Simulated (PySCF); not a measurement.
# C6H6F9N at 2 levels of theory: results, times and hardware

C6H6F9N (SMILES FC(F)(F)CN(CC(F)(F)F)CC(F)(F)F) has 22 atoms, and is taken here as neutral and with spin multiplicity 1. A run at the B3LYP/def2-SVP level (254 basis functions) needed 27 s in PySCF, on 1 thread of an Arm Neoverse V2.

Neighbour distances: C–F 1.33 to 1.34 Å, C–N 1.44 to 1.45 Å, C–C 1.53 to 1.54 Å, C–H 1.09 to 1.10 Å. Single point, run with PySCF 2.14.0 (with in-house routines). Settings: def2-SVP (254 functions); density fitting. B3LYP took 27 s on 1 thread of an Arm Neoverse V2. Result: energy −1184.70943 hartree, HOMO–LUMO gap 8.20 eV, dipole 1.79 D.

The geometry is the same as above. NMR calculation with field gradients, computed with PySCF 2.14.0 (with in-house routines). Settings: 6-31G* (236 functions); density fitting. KT3 took 76 s on 1 thread of an Arm Neoverse V2. Result: mean C shielding 103.9 ppm, mean H shielding 29.21 ppm, HOMO–LUMO gap 6.67 eV.

Each time is the wall time of a single run on a shared host, where other jobs can slow it. The results hold for the settings shown, and need not be converged.
